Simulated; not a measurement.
# The cost of calculations on Ga47O73

The system is a supercell of composition Ga47O73 with a charge of +1 per cell. A run at the HSE06 level (120 atoms, 1×1×1 shifted k mesh) needed 59 s, on one NVIDIA GB200 GPU and 8 threads of an Arm Neoverse V2. Every run below took under a minute.

Cell: 120 atoms, edges of 12.277, 9.142 and 11.621 Å, angles of 90°, 103.7° and 90°, 10.56 Å³ per atom. Single point with forces, populations and analysis of states, computed with an electronic-structure code. Settings: plane waves to 420 eV with PAW; a 1×1×1 shifted k mesh; no spin polarisation; symmetry off. HSE06 took 59 s on one NVIDIA GB200 GPU and 8 threads of an Arm Neoverse V2. Result: gap 1.04 eV, largest force 1.519 eV/Å.

The forces show that the atoms are well away from equilibrium.

Starting cell: 120 atoms, edges of 12.277, 9.142 and 11.621 Å, angles of 90°, 103.7° and 90°, 10.56 Å³ per atom. Its atoms' positions may differ from those above. Relaxation of the atoms, run with an electronic-structure code. Further output: populations. Settings: plane waves to 420 eV with PAW; a 1×1×1 shifted k mesh; no spin polarisation; symmetry off. PBEsol took 17 s on one NVIDIA GB200 GPU and 8 threads of an Arm Neoverse V2. Result: gap 0.25 eV.

The HSE06 run was launched with `dft run in.yaml --threads 8 --pin off --max-ram 118750MiB --runs-dir r --events-out ev --progress --plain --backend cuda --devices 0, --max-vram 170GiB`.

Times are wall-clock times, each measured once on a host shared with other jobs, which makes it rough. Other jobs may have used the GPU too. The program was a development build of December 2026, and later builds may differ in speed. Gaps lie between the cell's highest filled and lowest empty level on the k mesh. The results hold for the settings shown, and need not be converged.
